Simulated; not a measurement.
# Timings for C2H3AlSi: PBE, CCSD(T) and more

C2H3AlSi has 7 atoms, and is taken here as neutral and with spin multiplicity 1. A run at the CCSD(T)/def2-TZVPP level (188 basis functions) took 33 s, on 2 threads of an Arm Neoverse V1. Every run below took under a minute.

Neighbour distances include: Al–Si 2.39 Å, Si–C 1.92 Å, Al–C 2.06 to 2.35 Å, C–C 1.24 Å. Single points, run with an electronic-structure code. Settings: def2-TZVPP (188 functions). Each run used 2 threads of an Arm Neoverse V1.

| Method | Energy (hartree) | Correlation energy (hartree) | HOMO–LUMO gap (eV) | Wall time | Notes |
| --- | --- | --- | --- | --- | --- |
| PBE-D4 | −609.49101 | – | – | 2.2 s |  |
| r²SCAN-D4 | −609.76832 | – | – | 4.5 s |  |
| B3LYP-D4 | −609.92178 | – | – | 2.8 s |  |
| PBE0-D4 | −609.53890 | – | 4.61 | 3.1 s |  |
| ωB97M-V | −609.79848 | – | – | 9.5 s |  |
| CCSD(T) | −608.80668 | −0.55695 | – | 33 s | 12 frozen orbitals |

With matching settings and hardware, r²SCAN-D4 took about 2.0 times as long as PBE-D4, ωB97M-V about 4.3 times and CCSD(T) about 15 times.

The CCSD(T) run was launched with `dft run in.yaml --threads 2 --pin off --events-out ev --progress --plain --max-ram 4352MiB`.

Times are wall-clock times, each measured once on a shared host, where other jobs can slow it. The times of the program are those of a development build of December 2026. Unless noted, its times include a search for a lower state from other starts. Results belong to these settings; their convergence is not shown here.
